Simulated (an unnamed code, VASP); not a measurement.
# Timings for W7Si14: r²SCAN

The system is a slab of composition W7Si14. A relaxation of the atoms at the r²SCAN+rVV10 level (21 atoms, 12×12×1 k mesh) finished in 8.5 min in the unnamed code, on 4 threads of an AMD EPYC 7R43 (Zen 3).

Starting cell: 21 atoms, edges of 4.514, 4.514 and 27.593 Å, angles of 90°, 90° and 60.2°. Relaxation of the atoms, computed with the unnamed code. Further output: fields on a grid. Settings: plane waves to 500 eV with PAW (an earlier set); a 12×12×1 k mesh; no spin polarisation. r²SCAN+rVV10 took 8.5 min on 4 threads of an AMD EPYC 7R43 (Zen 3). Result: no gap.

Another structure of this composition, at the start: 21 atoms, edges of 3.229, 7.870 and 23.687 Å, angles of 90°. Relaxation of the atoms, run with VASP 6.6.1. Settings: plane waves to 450 eV with PAW (Si, W_sv); an 8×4×1 k mesh; no spin polarisation; PBE. Result: no gap.

The r²SCAN+rVV10 run was launched with `dft run input.yaml --threads 4 --pin off --max-ram 12288MiB --backend cpu --events-out ev --progress --plain --runs-dir out`.

Each time is the wall time of a single run on a host shared with other jobs, which makes it rough. The times of the unnamed code are those of a development build of December 2026. The results hold for the settings shown, and need not be converged.
